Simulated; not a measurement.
What PBE and PBE0 cost for SiTe2

SiTe2 has 3 atoms, and is taken here as neutral and with spin multiplicity 1. A run at the PBE0-D4/def2-TZVPD level (161 basis functions) needed 2.3 s, on 4 threads of an Arm Neoverse V2, building on an earlier run. Every run below took under ten seconds.

Neighbour distances: Si–Te 2.38 Å. Single points, computed with an electronic-structure code. Settings: def2-TZVPD (161 functions); no search from other starts; core potential; started from an earlier run. Each run used 4 threads of an Arm Neoverse V2.

Method     Energy (hartree)  HOMO–LUMO gap (eV)  Wall time
PBE-D4     −825.43297        0.80                1.6 s
r²SCAN-D4  −825.76344        0.97                3.1 s
PBE0-D4    −825.47984        2.18                2.3 s

No ratio to PBE-D4 is drawn for r²SCAN-D4 or PBE0-D4, because of a start from an earlier run.

The PBE0-D4 run was launched with:
    dft run in.yaml --threads 4 --pin off --events-out ev --progress --plain --max-ram 3916MiB

Each time is the wall time of a single run on a shared host, where other jobs can slow it. The times of the program are those of a development build of December 2026. Results belong to these settings; their convergence is not shown here.
